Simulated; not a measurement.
# Timings for Ti34Sn: LDA, r²SCAN and more

The system is a supercell of composition Ti34Sn. A run at the r²SCAN level (35 atoms, 2×2×2 k mesh) finished in 50 s, on 8 threads of an Arm Neoverse V2. Every run below took under a minute.

Cell: 35 atoms, edges of 8.818, 8.818 and 9.297 Å, angles of 90°, 90° and 120°, 17.89 Å³ per atom. Single points with forces, run with an electronic-structure code. Settings: a 2×2×2 k mesh; no spin polarisation. Each run used 8 threads of an Arm Neoverse V2.

| Method | Basis | Gap (eV) | Largest force (eV/Å) | Wall time |
| --- | --- | --- | --- | --- |
| LDA | PAW (an earlier set), 420 eV | none | 0.098 | 20 s |
| PBEsol | PAW (an earlier set), 420 eV | none | 0.055 | 17 s |
| r²SCAN | PAW (an earlier set), 500 eV | none | 0.074 | 50 s |

No ratio to LDA is drawn for r²SCAN, since the runs differ in settings.

The r²SCAN run was launched with `dft run input.yaml --threads 8 --pin off --max-ram 19783MiB --backend cpu --events-out ev --progress --plain --runs-dir out`.

Times are wall-clock times, each measured once on a shared host, where other jobs can slow it. The times of the program are those of a development build of December 2026. Results belong to these settings; their convergence is not shown here.
